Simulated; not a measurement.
# How long does r²SCAN take for CHBrLiSi?

CHBrLiSi (SMILES [Li][Si]=CBr) has 5 atoms, and is taken here as neutral and with spin multiplicity 2. A run at the r²SCAN-D4/def2-SVP level (78 basis functions) finished in 2.2 s, on 2 threads of an Intel Xeon at 2.7 GHz.

Neighbour distances: C–Br 1.96 Å, Si–C 1.77 Å, Li–Si 2.44 Å, C–H 1.08 Å. Single points, computed with an electronic-structure code. Settings: unrestricted. Each run used 2 threads of an Intel Xeon at 2.7 GHz.
- r²SCAN-D4 (def2-SVP, 78 functions; no search from other starts): 2.2 s; energy −2909.29567 hartree
- HF (STO-3G, 38 functions): 3.3 s; energy −2875.51419 hartree

No cost ratio is given, since the runs differ in settings. ⟨S²⟩ of the unrestricted determinant reaches 1.50, against 0.75 for a pure spin state.

The r²SCAN-D4/def2-SVP run was launched with `dft run input.yaml --threads 2 --pin off --max-ram 4350MiB --events-out events.jsonl --progress --plain --runs-dir runs`.

Each time is the wall time of a single run on a shared host, where other jobs can slow it. The program was a development build of December 2026, and later builds may differ in speed. Unless noted, its times include a search for a lower state from other starts. Results belong to these settings; their convergence is not shown here.
